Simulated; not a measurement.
# WH2SO3 at 2 levels of theory: results, times and hardware

WH2SO3 has 7 atoms, and is taken here as neutral and with spin multiplicity 3, which need not be its ground state. A run at the CCSD(T)/def2-SVP level (102 basis functions) needed 74 s, on 2 threads of an Arm Neoverse V1. Every run below took under five minutes.

Neighbour distances: W–S 3.05 Å, W–O 1.71 to 1.89 Å, W–H 1.71 Å, O–H 0.96 Å. Single points, run with an electronic-structure code. Settings: unrestricted; core potential. Each one ran with 2 threads of an Arm Neoverse V1.

| Method | Basis | Energy (hartree) | Correlation energy (hartree) | Wall time | Notes |
| --- | --- | --- | --- | --- | --- |
| MP2 | def2-TZVPP (219 functions) | −691.21092 | −1.36458 | 47 s | 8 frozen orbitals |
| CCSD(T) | def2-SVP (102 functions) | −690.45041 | −1.06560 | 74 s | 8 frozen orbitals |

No cost ratio is given, since the runs differ in settings.

The CCSD(T)/def2-SVP run was launched with `dft run input.yaml --threads 2 --pin off --max-ram 5220MiB --events-out events.jsonl --progress --plain --runs-dir runs`.

Each time is the wall time of a single run on a host shared with other jobs, which makes it rough. The times of the program are those of a development build of December 2026. Unless noted, its times include a search for a lower state from other starts. Results belong to these settings; their convergence is not shown here.
